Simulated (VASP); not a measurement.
# What PBE and r²SCAN cost for TaBr4

The system is a crystal of composition TaBr4. A run at the r²SCAN level (5 atoms, 6×6×10 k mesh) took 13 min in VASP, with 1 MPI rank on an Intel Xeon (Emerald Rapids).

Cell: 5 atoms, space group Cmmm, edges of 7.412, 7.412 and 3.549 Å, angles of 90°, 90° and 99.1°, 38.50 Å³ per atom. Single points with forces and stress, run with VASP 6.6.1. Settings: a 6×6×10 k mesh; no spin polarisation.

| Method | Basis | Gap (eV) | Pressure (GPa) | Largest force (eV/Å) | Wall time | Hardware | Notes |
| --- | --- | --- | --- | --- | --- | --- | --- |
| PBE | PAW (Br, Ta_pv), 520 eV | none | 0.0 | 0.006 | 4.9 min | 1 MPI rank, Intel Xeon Platinum 8488C (Sapphire Rapids) |  |
| r²SCAN | PAW (Br, Ta_pv), 550 eV | none | −0.8 | 0.169 | 13 min | 1 MPI rank, Intel Xeon (Emerald Rapids) | also fields on a grid |

No cost ratio is given, since the runs differ in hardware and settings. The time of r²SCAN includes a first step with PBE, which took 3.2 min.

Each step of the r²SCAN run was launched with `mpirun -np 1 vasp_std > vasp.out`.

Times are wall-clock times, each measured once on a host shared with other jobs, which makes it rough. Results belong to these settings; their convergence is not shown here.
